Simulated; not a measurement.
# GeSiH5SBr at 3 levels of theory: results, times and hardware

GeSiH5SBr (SMILES [SH][GeH2][SiH2]Br) has 9 atoms, and is taken here as neutral and with spin multiplicity 1. A run at the CCSD(T)/def2-SVP level (125 basis functions) needed 11 s, on 2 threads of an Intel Xeon 6975P-C (Granite Rapids). Every run below took under a minute.

Neighbour distances include: Si–Br 2.26 Å, Ge–S 2.25 Å, Ge–Si 2.40 Å, Ge–H 1.54 to 1.55 Å. Single points, computed with an electronic-structure code. Each one ran with 2 threads of an Intel Xeon 6975P-C (Granite Rapids).
- MP2 (def2-TZVPP, 250 functions; 28 frozen orbitals): 6.0 s; energy −5338.09349 hartree, correlation energy −0.83410 hartree
- CCSD(T) (def2-SVP, 125 functions; 28 frozen orbitals): 11 s; energy −5337.18623 hartree, correlation energy −0.75165 hartree

No cost ratio is given, since the runs differ in settings.

Another geometry was used too. Neighbour distances include: Si–Br 2.22 Å, Ge–S 2.21 Å, Ge–Si 2.36 Å, Ge–H 1.51 to 1.52 Å. Single point, run with an electronic-structure code. Settings: def2-SVP (125 functions); no search from other starts. r²SCAN-D4 took 1.5 s on 2 threads of an Intel Xeon 6975P-C (Granite Rapids). Result: energy −5341.06190 hartree, HOMO–LUMO gap 4.79 eV.

The CCSD(T)/def2-SVP run was launched with `dft run input.yaml --threads 2 --pin off --max-ram 5220MiB --events-out events.jsonl --progress --plain --runs-dir runs`.

Times are wall-clock times, each measured once on a host shared with other jobs, which makes it rough. The program was a development build of December 2026, and later builds may differ in speed. Unless noted, its times include a search for a lower state from other starts. The results hold for the settings shown, and need not be converged.
